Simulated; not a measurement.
# The cost of calculations on C2H7NOSi2

C2H7NOSi2 (SMILES C[SiH]1N=C[SiH2]O1) has 13 atoms, and is taken here as neutral and with spin multiplicity 1. A geometry optimisation at the BHLYP/STO-3G level (45 basis functions) needed 25 s, on 1 thread of an Arm Neoverse V1. Every run below took under a minute.

Neighbour distances at the start include: Si–O 1.71 to 1.72 Å, Si–N 1.79 Å, Si–C 1.81 to 1.89 Å, C–N 1.28 Å. Geometry optimisations, run with an electronic-structure code.
- PBE (def2-SVP, 127 functions): 19 s on 2 threads of an Intel Xeon Platinum 8488C (Sapphire Rapids); energy −788.57186 hartree, dipole 0.75 D
- BHLYP (STO-3G, 45 functions; no search from other starts): 25 s on 1 thread of an Arm Neoverse V1; energy −779.92744 hartree, dipole 1.09 D

No ratio is drawn from the two times, since the runs differ in hardware and settings.

The BHLYP/STO-3G run was launched with `dft run input.yaml --threads 1 --pin off --max-ram 2048MiB --backend cpu --events-out ev --progress --plain --runs-dir out`.

Times are wall-clock times, each measured once on a shared host, where other jobs can slow it. The times of the program are those of a development build of December 2026. Unless noted, its times include a search for a lower state from other starts. The results hold for the settings shown, and need not be converged.
